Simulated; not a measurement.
# Timings for InGa15As16: PBE, HSE06 and more

The system is a supercell of composition InGa15As16. A run at the HSE06 level (32 atoms, 1×1×1 shifted k mesh) took 38 s, on one NVIDIA H100 GPU and 2 threads of an AMD EPYC 7R13 (Zen 3), building on an earlier run. Every run below took under a minute.

Cell: 32 atoms, edges of 9.812 Å, angles of 109.5°, 22.72 Å³ per atom. Single points with forces, computed with an electronic-structure code. Settings: a 1×1×1 shifted k mesh; no spin polarisation. Each one ran with one NVIDIA H100 GPU and 2 threads of an AMD EPYC 7R13 (Zen 3).
- PBE (plane waves to 550 eV with PAW (an earlier set)): 16 s; gap 1.99 eV, largest force 0.012 eV/Å
- r²SCAN (plane waves to 500 eV with PAW (an earlier set)): 20 s; gap 2.39 eV, largest force 0.027 eV/Å
- HSE06 (plane waves to 420 eV with PAW (an earlier set); started from an earlier run; also populations and analysis of states): 38 s; largest force 0.054 eV/Å

No ratio to PBE is drawn for r²SCAN or HSE06, since the runs differ in settings. At one k point in this cell, the results of HSE06 may be off.

Each time is the wall time of a single run on a shared host, where other jobs can slow it. Other jobs may have used the GPU too. The times of the program are those of a development build of December 2026. Gaps lie between the cell's highest filled and lowest empty level on the k mesh. The 1×1×1 mesh is coarse, and a denser one would cost more. Results belong to these settings; their convergence is not shown here.
